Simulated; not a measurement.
# Timings for MgGaHF: PBE, CCSD(T) and more

MgGaHF has 4 atoms, and is taken here as neutral and with spin multiplicity 2. A run at the CCSD(T)/def2-TZVPP level (125 basis functions) finished in 2.0 min, on 2 threads of an Arm Neoverse V2. Every run below took under five minutes.

Neighbour distances: Mg–Ga 2.96 Å, Mg–F 2.47 Å, F–H 0.96 Å. Single points, run with an electronic-structure code. Settings: def2-TZVPP (125 functions); unrestricted. Hardware for each run: 2 threads of an Arm Neoverse V2.

| Method | Energy (hartree) | Correlation energy (hartree) | Wall time | Notes |
| --- | --- | --- | --- | --- |
| PBE-D4 | −2224.89029 | – | 9.5 s |  |
| r²SCAN-D4 | −2225.30403 | – | 25 s |  |
| B3LYP-D4 | −2225.47336 | – | 9.0 s |  |
| PBE0-D4 | −2224.93806 | – | 9.0 s |  |
| ωB97M-V | −2225.24464 | – | 41 s |  |
| CCSD(T) | −2223.58300 | −0.68616 | 2.0 min | 11 frozen orbitals |

No ratio to PBE-D4 is drawn for the higher levels, because of different settings or searches for a lower state. ⟨S²⟩ of the unrestricted determinant reaches 1.33, against 0.75 for a pure spin state.

The CCSD(T) run was launched with `dft run in.yaml --threads 2 --pin off --events-out ev --progress --plain --max-ram 4352MiB`.

Times are wall-clock times, each measured once on a shared host, where other jobs can slow it. The program was a development build of December 2026, and later builds may differ in speed. Unless noted, its times include a search for a lower state from other starts. The results hold for the settings shown, and need not be converged.
